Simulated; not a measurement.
# What r²SCAN and r²SCAN50 cost for C4H4F4

C4H4F4 (SMILES FC1CC(F)(F)C1F) has 12 atoms, and is taken here as neutral and with spin multiplicity 3, which need not be its ground state. A run at the r²SCAN50-D3(BJ)-ATM/cc-pVDZ level (132 basis functions) took 18 s, on 4 threads of an Arm Neoverse V1.

Neighbour distances: C–F 1.34 to 1.37 Å, C–C 1.53 to 1.54 Å, C–H 1.09 Å. Single points, run with an electronic-structure code. Each one ran with 4 threads of an Arm Neoverse V1.
- r²SCAN+rVV10 (def2-SVP, 132 functions; restricted open-shell): 27 s; energy −553.10904 hartree
- r²SCAN50-D3(BJ)-ATM (cc-pVDZ, 132 functions; unrestricted): 18 s; energy −553.50235 hartree

No ratio is drawn from the two times, since the runs differ in settings.

The r²SCAN50-D3(BJ)-ATM/cc-pVDZ run was launched with `dft run in.yaml --threads 4 --pin off --events-out ev --progress --plain --max-ram 11315MiB`.

Times are wall-clock times, each measured once on a host shared with other jobs, which makes it rough. The times of the program are those of a development build of December 2026. Unless noted, its times include a search for a lower state from other starts. The results hold for the settings shown, and need not be converged.
